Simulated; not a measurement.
# Timings for Li14: PBE, CCSD(T) and more

Li14 has 14 atoms, and is taken here as neutral and with spin multiplicity 1. A run at the CCSD(T)/def2-SVP level (126 basis functions) finished in 44 s, on 4 threads of an Arm Neoverse V1, building on an earlier run. Every run below took under a minute.

Neighbour distances: Li–Li 2.70 to 3.18 Å. Single points, run with an electronic-structure code. Settings: no search from other starts; started from an earlier run. Each run used 4 threads of an Arm Neoverse V1.

| Method | Basis | Energy (hartree) | Correlation energy (hartree) | HOMO–LUMO gap (eV) | Dipole (D) | Wall time | Notes |
| --- | --- | --- | --- | --- | --- | --- | --- |
| LDA | def2-TZVP (196 functions) | −103.41592 | – | 0.78 | – | 1.8 s |  |
| PBE | def2-TZVP (196 functions) | −105.00675 | – | 0.80 | – | 3.5 s |  |
| r²SCAN | def2-TZVP (196 functions) | −105.23191 | – | 0.89 | 0.19 | 9.0 s | also forces |
| HF | def2-TZVP (196 functions) | −104.25226 | – | 4.13 | – | 2.1 s |  |
| B3LYP | def2-TZVP (196 functions) | −105.37276 | – | 1.47 | – | 4.1 s |  |
| BHLYP | def2-TZVP (196 functions) | −105.22568 | – | 2.47 | – | 6.0 s |  |
| PBE0 | def2-TZVP (196 functions) | −105.05691 | – | 1.63 | – | 4.6 s |  |
| B2PLYP | def2-TZVP (196 functions) | −105.17001 | – | – | – | 9.0 s | no frozen orbitals |
| MP2 | def2-TZVP (196 functions) | −104.90567 | −0.65341 | – | – | 3.7 s | no frozen orbitals |
| RPA@PBE | def2-TZVP (196 functions) | −105.57063 | −1.36065 | – | – | 11 s | no frozen orbitals |
| CCSD(T) | def2-SVP (126 functions) | −104.48700 | −0.33488 | – | – | 44 s | no frozen orbitals |

No ratio to PBE/def2-TZVP is drawn for the higher levels, because of different settings or a start from an earlier run.

The CCSD(T)/def2-SVP run was launched with `dft run in.yaml --threads 4 --pin off --events-out ev --progress --plain --max-ram 3916MiB`.

Each time is the wall time of a single run on a host shared with other jobs, which makes it rough. The times of the program are those of a development build of December 2026. The results hold for the settings shown, and need not be converged.
